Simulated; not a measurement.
The cost of calculations on ZnPHSeS

ZnPHSeS (SMILES [PH]1S[Se][Zn]1) has 5 atoms, and is taken here as neutral and with spin multiplicity 1. A run at the r²SCAN-D4/def2-SVP level (104 basis functions) finished in 2.2 s, on 2 threads of an Arm Neoverse V1. Every run below took under ten seconds.

Neighbour distances include: Zn–Se 2.67 Å, Se–S 2.18 Å, Zn–P 2.47 Å, P–S 2.09 Å. Single points, computed with an electronic-structure code. Each run used 2 threads of an Arm Neoverse V1.

Method     Basis                     Energy (hartree)  Wall time  Notes
r²SCAN-D4  def2-SVP (104 functions)  −4920.26208       2.2 s      no search from other starts
HF         STO-3G (55 functions)     −4861.55140       3.6 s

No cost ratio is given, since the runs differ in settings.

The r²SCAN-D4/def2-SVP run was launched with:
    dft run input.yaml --threads 2 --pin off --max-ram 4350MiB --events-out events.jsonl --progress --plain --runs-dir runs

Each time is the wall time of a single run on a host shared with other jobs, which makes it rough. The times of the program are those of a development build of December 2026. Unless noted, its times include a search for a lower state from other starts. Results belong to these settings; their convergence is not shown here.
